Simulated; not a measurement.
# BeH2 at 2 levels of theory: results, times and hardware

The system is a crystal of composition BeH2. A run at the r²SCAN level (6 atoms, 6×6×6 k mesh) finished in 5.3 s, on 1 thread of an Intel Xeon 6975P-C (Granite Rapids). Every run below took under a minute.

Cell: 6 atoms, space group C2/m, edges of 5.379, 5.379 and 4.774 Å, angles of 90.6°, 90.6° and 137.3°, 15.60 Å³ per atom. Single points with forces and stress, computed with an electronic-structure code. Settings: a 6×6×6 k mesh; no spin polarisation. Each one ran with 1 thread of an Intel Xeon 6975P-C (Granite Rapids).
- PBE (plane waves to 420 eV with PAW; also bands on a path, DOS, Bader charges and populations): 49 s; gap 5.03 eV, pressure 0.0 GPa, largest force 0.002 eV/Å
- r²SCAN (plane waves to 500 eV with PAW): 5.3 s; gap 5.55 eV, pressure −0.3 GPa, largest force 0.075 eV/Å

No cost ratio is given, since the runs differ in settings.

The r²SCAN run was launched with `dft run input.yaml --threads 1 --pin off --max-ram 2560MiB --backend cpu --events-out ev --progress --plain --runs-dir out`.

Each time is the wall time of a single run on a shared host, where other jobs can slow it. The program was a development build of December 2026, and later builds may differ in speed. Gaps are read on the k mesh, which can miss the band edges. Results belong to these settings; their convergence is not shown here.
